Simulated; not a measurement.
# How long does B3LYP5 take for GaSi2NH5Cl?

GaSi2NH5Cl (SMILES N[SiH]1[SiH2][Ga]1[Cl]) has 10 atoms, and is taken here as neutral and with spin multiplicity 3, which need not be its ground state. A run at the B3LYP5/def2-SVP level (125 basis functions) needed 7.5 s, on 4 threads of an Arm Neoverse V1. Every run below took under five minutes.

Neighbour distances include: Ga–Cl 2.15 Å, Ga–Si 2.44 Å, Si–Si 2.31 Å, Si–N 1.70 Å. Single points, run with an electronic-structure code. Settings: unrestricted. Each one ran with 4 threads of an Arm Neoverse V1.
- B3LYP5 (def2-SVP, 125 functions; density fitting): 7.5 s; energy −3020.88736 hartree
- r²SCAN0-D4 (STO-3G, 55 functions; also forces): 2.6 min; energy −2986.77275 hartree, dipole 5.75 D

No ratio is drawn from the two times, since the runs differ in settings.

The B3LYP5/def2-SVP run was launched with `dft run in.yaml --threads 4 --pin off --events-out ev --progress --plain --max-ram 10444MiB`.

Each time is the wall time of a single run on a shared host, where other jobs can slow it. The times of the program are those of a development build of December 2026. Unless noted, its times include a search for a lower state from other starts. Results belong to these settings; their convergence is not shown here.
